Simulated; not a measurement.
# The cost of calculations on C2H6MgS2

C2H6MgS2 (SMILES C[S][Mg][S]C) has 11 atoms, and is taken here as neutral and with spin multiplicity 1. A run at the CCSD(T)/def2-TZVPP level (262 basis functions) needed 58 s, on 4 threads of an Intel Xeon 6975P-C (Granite Rapids). Every run below took under a minute.

Neighbour distances: Mg–S 2.28 Å, C–S 1.83 Å, C–H 1.09 Å. Single points, computed with an electronic-structure code. Hardware for each run: 4 threads of an Intel Xeon 6975P-C (Granite Rapids).

| Method | Basis | Energy (hartree) | Correlation energy (hartree) | HOMO–LUMO gap (eV) | Dipole (D) | Wall time | Notes |
| --- | --- | --- | --- | --- | --- | --- | --- |
| BLYP-D4 | def2-TZVPP (262 functions) | −1076.38099 | – | 3.40 | – | 1.4 s |  |
| revPBE-D4 | def2-TZVPP (262 functions) | −1076.22185 | – | 3.58 | – | 1.2 s |  |
| B97M-V | def2-TZVPP (262 functions) | −1076.16688 | – | 3.86 | – | 5.0 s |  |
| r²SCAN-D4 | def2-TZVPP (262 functions) | −1076.28295 | – | 4.12 | 1.67 | 2.6 s | also forces |
| HSE06-D4 | def2-TZVPP (262 functions) | −1075.91110 | – | 4.59 | – | 2.3 s |  |
| PBE0-D4 | def2-TZVPP (262 functions) | −1075.93672 | – | 5.35 | – | 2.8 s |  |
| r²SCANh-D4 | def2-TZVPP (262 functions) | −1076.27478 | – | 4.76 | – | 3.9 s |  |
| B2PLYP | def2-TZVPP (262 functions) | −1076.01496 | – | – | – | 3.6 s | 13 frozen orbitals |
| MP2 | def2-QZVPP (497 functions) | −1075.06034 | −0.99584 | – | – | 15 s | 13 frozen orbitals |
| RPA@PBE | def2-TZVPP (262 functions) | −1075.47503 | −1.49740 | – | – | 2.9 s | 13 frozen orbitals |
| CCSD(T) | def2-TZVPP (262 functions) | −1075.02778 | −0.99840 | – | – | 58 s | 13 frozen orbitals |

On like hardware and at like settings, B2PLYP/def2-TZVPP took about 2.5 times as long as BLYP-D4/def2-TZVPP, RPA@PBE/def2-TZVPP about 2.0 times and CCSD(T)/def2-TZVPP about 40 times. No ratio to BLYP-D4/def2-TZVPP is drawn for r²SCAN-D4/def2-TZVPP or MP2/def2-QZVPP, since the runs differ in settings.

The CCSD(T)/def2-TZVPP run was launched with `dft run in.yaml --threads 4 --pin off --events-out ev --progress --plain --max-ram 10444MiB`.

Times are wall-clock times, each measured once on a shared host, where other jobs can slow it. The program was a development build of December 2026, and later builds may differ in speed. Unless noted, its times include a search for a lower state from other starts. The results hold for the settings shown, and need not be converged.
